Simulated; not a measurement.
# CdSiAs2: results and run times by method

The system is a crystal of composition CdSiAs2. A run at the HSE06 level (4 atoms, 6×6×2 k mesh) finished in 2.0 min, on 4 threads of an Intel Xeon at 2.5 GHz (Skylake/Cascade Lake). Every run below took under five minutes.

Cell: 4 atoms, space group P3m1, edges of 4.063, 4.063 and 6.887 Å, angles of 90°, 90° and 120°, 24.62 Å³ per atom. Single points with forces and stress, computed with an electronic-structure code. Settings: plane waves to 420 eV with PAW; no spin polarisation. Each one ran with 4 threads of an Intel Xeon at 2.5 GHz (Skylake/Cascade Lake).
- PBEsol (6×6×4 mesh): 5.9 s; no gap, pressure −0.9 GPa, largest force 0.321 eV/Å
- HSE06 (6×6×2 mesh; also fields on a grid): 2.0 min; no gap, pressure 0.1 GPa, largest force 0.176 eV/Å

No cost ratio is given, since the runs differ in settings.

The HSE06 run was launched with `dft run input.yaml --threads 4 --pin off --max-ram 3686MiB --backend cpu --events-out ev --progress --plain --runs-dir out`.

Each time is the wall time of a single run on a host shared with other jobs, which makes it rough. The times of the program are those of a development build of December 2026. The 6×6×2 mesh is coarse, and a denser one would cost more. Results belong to these settings; their convergence is not shown here.
